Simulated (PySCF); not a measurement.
# The cost of calculations on C13H18BrFSi2

C13H18BrFSi2 (SMILES C[SiH](C)c1c(Br)ccc(C#C[Si](C)(C)C)c1F) has 35 atoms, and is taken here as neutral and with spin multiplicity 1. An NMR calculation at the B3LYP/pcSseg-1 level (417 basis functions) took 5.4 min in PySCF, on 1 thread of an Intel Xeon Platinum 8375C (Ice Lake). Every run below took under ten minutes.

Neighbour distances include: C–Br 1.90 Å, Si–C 1.86 to 1.92 Å, C–F 1.35 Å, C–C 1.21 to 1.41 Å. NMR calculations, computed with PySCF 2.14.0 (with in-house routines). Settings: pcSseg-1 (417 functions); density fitting. Hardware for each run: 1 thread of an Intel Xeon Platinum 8375C (Ice Lake).
- PBE: 5.9 min; mean C shielding 101.4 ppm, mean H shielding 30.21 ppm, HOMO–LUMO gap 3.51 eV
- B3LYP: 5.4 min; mean C shielding 99.3 ppm, mean H shielding 30.41 ppm, HOMO–LUMO gap 4.90 eV
- PBE0 (also fields on a grid): 6.2 min; mean C shielding 104.9 ppm, mean H shielding 30.27 ppm, HOMO–LUMO gap 5.26 eV

With matching settings and hardware, B3LYP took about as long as PBE. No ratio to PBE is drawn for PBE0, since the runs differ in settings.

Times are wall-clock times, each measured once on a shared host, where other jobs can slow it. Results belong to these settings; their convergence is not shown here.
